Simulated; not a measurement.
The cost of calculations on C2H8OSi2

C2H8OSi2 (SMILES CC1(O)[SiH2][SiH2]1) has 13 atoms, and is taken here as neutral and with spin multiplicity 1. A run at the CCSD(T)/def2-TZVPP level (289 basis functions) finished in 3.8 min, on 4 threads of an Arm Neoverse V2. Every run below took under five minutes.

Neighbour distances include: Si–Si 2.26 Å, Si–C 1.92 to 1.93 Å, C–O 1.42 Å, C–C 1.51 Å. Single points, computed with an electronic-structure code. Each run used 4 threads of an Arm Neoverse V2.

Method     Basis                       Energy (hartree)  Correlation energy (hartree)  HOMO–LUMO gap (eV)  Dipole (D)  Wall time  Notes
LDA        def2-TZVPP (289 functions)  −731.63302        –                             4.23                –           1.6 s
BLYP-D4    def2-TZVPP (289 functions)  −735.20683        –                             4.29                –           2.5 s
B97M-V     def2-TZVPP (289 functions)  −735.08559        –                             4.72                –           11 s
r²SCAN-D4  def2-TZVPP (289 functions)  −735.11586        –                             4.80                1.34        6.0 s      also forces
HSE06-D4   def2-TZVPP (289 functions)  −734.81801        –                             5.47                –           4.0 s
PBE0-D4    def2-TZVPP (289 functions)  −734.84031        –                             6.23                –           3.7 s
ωB97X-V    def2-TZVPP (289 functions)  −735.11320        –                             10.38               –           9.0 s
PBE-QIDH   def2-TZVPP (289 functions)  −734.63503        –                             –                   –           7.0 s      13 frozen orbitals
MP2        def2-QZVPP (551 functions)  −734.04444        −0.89116                      –                   –           29 s       13 frozen orbitals
RPA@PBE    def2-TZVPP (289 functions)  −734.48230        −1.42010                      –                   –           7.0 s      13 frozen orbitals
CCSD(T)    def2-TZVPP (289 functions)  −734.05110        −0.92264                      –                   –           3.8 min    13 frozen orbitals

On like hardware and at like settings, PBE-QIDH/def2-TZVPP took about 4.5 times as long as LDA/def2-TZVPP, RPA@PBE/def2-TZVPP about 4.5 times and CCSD(T)/def2-TZVPP about 150 times. No ratio to LDA/def2-TZVPP is drawn for r²SCAN-D4/def2-TZVPP or MP2/def2-QZVPP, since the runs differ in settings.

The CCSD(T)/def2-TZVPP run was launched with:
    dft run in.yaml --threads 4 --pin off --events-out ev --progress --plain --max-ram 10444MiB

Times are wall-clock times, each measured once on a host shared with other jobs, which makes it rough. The program was a development build of December 2026, and later builds may differ in speed. Unless noted, its times include a search for a lower state from other starts. The results hold for the settings shown, and need not be converged.
